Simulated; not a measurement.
# Timings for C3H8GaNO: r²SCAN, CCSD(T) and more

C3H8GaNO (SMILES CC#[N+][GaH2-][O]C) has 14 atoms, and is taken here as neutral and with spin multiplicity 1. A run at the CCSD(T)/def2-SVP level (142 basis functions) needed 36 s, on 4 threads of an Arm Neoverse V1. Every run below took under a minute.

Neighbour distances include: Ga–O 1.82 Å, Ga–N 2.19 Å, C–O 1.38 Å, C–N 1.15 Å. Single points, run with an electronic-structure code. Each one ran with 4 threads of an Arm Neoverse V1.

| Method | Basis | Energy (hartree) | Correlation energy (hartree) | HOMO–LUMO gap (eV) | Dipole (D) | Wall time | Notes |
| --- | --- | --- | --- | --- | --- | --- | --- |
| PBE0 | def2-SVPD (205 functions) | −2172.99439 | – | 6.08 | 7.69 | 6.6 s | also forces |
| MP2 | def2-TZVPP (315 functions) | −2172.10084 | −1.17140 | – | – | 8.4 s | 14 frozen orbitals |
| CCSD(T) | def2-SVP (142 functions) | −2171.44332 | −1.05122 | – | – | 36 s | 14 frozen orbitals |

No ratio to PBE0/def2-SVPD is drawn for MP2/def2-TZVPP or CCSD(T)/def2-SVP, since the runs differ in settings.

Another geometry was used too. Neighbour distances include: Ga–O 1.71 Å, Ga–N 2.11 Å, C–O 1.40 Å, C–N 1.15 Å. Single point, computed with an electronic-structure code. Settings: def2-SVP (142 functions); no search from other starts. r²SCAN-D4 took 2.0 s on 4 threads of an Arm Neoverse V1. Result: energy −2173.35285 hartree.

The CCSD(T)/def2-SVP run was launched with `dft run input.yaml --threads 4 --pin off --max-ram 7830MiB --events-out events.jsonl --progress --plain --runs-dir runs`.

Each time is the wall time of a single run on a shared host, where other jobs can slow it. The times of the program are those of a development build of December 2026. Unless noted, its times include a search for a lower state from other starts. The results hold for the settings shown, and need not be converged.
